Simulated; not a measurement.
# Timings for AlF: PBE, CCSDT(Q) and more

AlF has 2 atoms, and is taken here with a charge of −1 and with spin multiplicity 2. A run at the CCSDT(Q)/aug-cc-pVDZ level (50 basis functions) took 34 s, on 1 thread of an Intel Xeon 6975P-C (Granite Rapids).

Neighbour distances: Al–F 1.73 Å. Single points, run with an electronic-structure code. Settings: unrestricted. Hardware for each run: 1 thread of an Intel Xeon 6975P-C (Granite Rapids).

| Method | Basis | Energy (hartree) | Correlation energy (hartree) | Wall time | Notes |
| --- | --- | --- | --- | --- | --- |
| PBE | aug-cc-pVDZ (50 functions) | −342.11832 | – | 2.0 s |  |
| revPBE | aug-cc-pVDZ (50 functions) | −342.26224 | – | 2.1 s |  |
| r²SCAN | aug-cc-pVDZ (50 functions) | −342.27531 | – | 4.7 s | also forces |
| HF | aug-cc-pVDZ (50 functions) | −341.42438 | – | 0.99 s |  |
| B3LYP | aug-cc-pVDZ (50 functions) | −342.37086 | – | 2.1 s |  |
| PBE0 | aug-cc-pVDZ (50 functions) | −342.13717 | – | 2.3 s | also forces |
| r²SCAN0 | aug-cc-pVDZ (50 functions) | −342.25733 | – | 5.5 s |  |
| B2PLYP | aug-cc-pVDZ (50 functions) | −342.16420 | – | 1.5 s | 6 frozen orbitals |
| MP2 | STO-3G (14 functions) | −336.69248 | −0.03051 | 0.09 s | no frozen orbitals; density fitting |
| RPA@PBE | aug-cc-pVDZ (50 functions) | −341.82321 | −0.41804 | 3.5 s | 6 frozen orbitals |
| BCCD | aug-cc-pVDZ (50 functions) | −341.70005 | −0.27567 | 6.0 s | 6 frozen orbitals |
| CCSD(T) | aug-cc-pVDZ (50 functions) | −341.70845 | −0.28407 | 7.5 s | 6 frozen orbitals; also forces |
| CCSDT(Q) | aug-cc-pVDZ (50 functions) | −341.70964 | −0.28526 | 34 s | 6 frozen orbitals |

No ratio to PBE/aug-cc-pVDZ is drawn for the higher levels, because of different settings or searches for a lower state. The highest filled level lies above zero in at least one run, where the extra charge is then held only by the finite basis. CCSDT(Q)/aug-cc-pVDZ lies 1.19 millihartree below CCSD(T)/aug-cc-pVDZ.

The CCSDT(Q)/aug-cc-pVDZ run was launched with `dft run in.yaml --threads 1 --pin off --events-out ev --progress --plain --max-ram 2393MiB`.

Each time is the wall time of a single run on a host shared with other jobs, which makes it rough. The program was a development build of December 2026, and later builds may differ in speed. Unless noted, its times include a search for a lower state from other starts. The results hold for the settings shown, and need not be converged.
